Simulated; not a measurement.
# What PBE and HSE06 cost for MgSi10O24

The system is a supercell of composition MgSi10O24 with a charge of −4 per cell. A run at the HSE06 level (35 atoms, 1×1×1 shifted k mesh) took 14 s, on 8 threads of an Intel Xeon 6975P-C (Granite Rapids).

Cell: 35 atoms, edges of 7.454, 7.454 and 10.042 Å, angles of 70.3°, 70.3° and 71.4°, 13.75 Å³ per atom. Single points with forces, computed with an electronic-structure code. Settings: no spin polarisation. Each one ran with 8 threads of an Intel Xeon 6975P-C (Granite Rapids).
- LDA (plane waves to 420 eV with PAW (an earlier set); 1×1×1 shifted mesh): 1.2 s; gap 0.96 eV, largest force 0.399 eV/Å
- PBE (plane waves to 420 eV with PAW (an earlier set); 2×2×2 shifted mesh): 2.9 s; gap 1.09 eV, largest force 0.016 eV/Å
- r²SCAN (plane waves to 500 eV with PAW (an earlier set); 1×1×1 shifted mesh): 2.3 s; gap 1.64 eV, largest force 0.528 eV/Å
- HSE06 (plane waves to 420 eV with PAW (an earlier set); 1×1×1 shifted mesh): 14 s; gap 3.06 eV, largest force 0.695 eV/Å

With matching settings and hardware, HSE06 took about 12 times as long as LDA. No ratio to LDA is drawn for r²SCAN, since the runs differ in settings. The gap is 2.10 eV wider with HSE06 than with LDA.

The HSE06 run was launched with `dft run input.yaml --threads 8 --pin off --max-ram 18841MiB --backend cpu --events-out ev --progress --plain --runs-dir out`.

Times are wall-clock times, each measured once on a host shared with other jobs, which makes it rough. The times of the program are those of a development build of December 2026. Gaps lie between the cell's highest filled and lowest empty level on the k mesh. The 1×1×1 mesh is coarse, and a denser one would cost more. The results hold for the settings shown, and need not be converged.
